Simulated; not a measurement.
How long does MP2 take for Si2HOCl?

Si2HOCl (SMILES O[Si]#[Si]Cl) has 5 atoms, and is taken here as neutral and with spin multiplicity 1. A geometry optimisation at the MP2/def2-TZVP level (148 basis functions) needed 93 s, on 1 thread of an Arm Neoverse V2.

Neighbour distances at the start: Si–Cl 2.13 Å, Si–Si 2.30 Å, Si–O 1.64 Å, O–H 0.96 Å. Geometry optimisations, run with an electronic-structure code.

Method   Basis                      Energy (hartree)  Dipole (D)  Wall time  Hardware
PBE-D4   def2-SVP (73 functions)    −1114.06109       2.13        47 s       1 thread, Arm Neoverse V1
PBE0-D4  def2-TZVP (148 functions)  −1114.60054       2.19        74 s       2 threads, Intel Xeon Platinum 8488C (Sapphire Rapids)

No ratio is drawn from the two times, since the runs differ in hardware and settings.

Neighbour distances at the start: Si–Cl 2.19 Å, Si–Si 2.49 Å, Si–O 1.70 Å, O–H 0.97 Å. Geometry optimisation, run with an electronic-structure code. Settings: def2-TZVP (148 functions). MP2 took 93 s on 1 thread of an Arm Neoverse V2. Result: energy −1113.47764 hartree, correlation energy −0.61653 hartree.

Another geometry was used too. Neighbour distances: Si–Cl 2.14 Å, Si–Si 2.30 Å, Si–O 1.67 Å, O–H 0.95 Å. Single point, computed with an electronic-structure code. Settings: def2-SVP (73 functions); no search from other starts. r²SCAN-D4 took 0.82 s on 1 thread of an AMD EPYC 9R45 (Zen 5). Result: energy −1114.47344 hartree.

The MP2/def2-TZVP run was launched with:
    dft run input.yaml --threads 1 --pin off --max-ram 2560MiB --backend cpu --events-out ev --progress --plain --runs-dir out

Each time is the wall time of a single run on a host shared with other jobs, which makes it rough. The times of the program are those of a development build of December 2026. Unless noted, its times include a search for a lower state from other starts. Results belong to these settings; their convergence is not shown here.
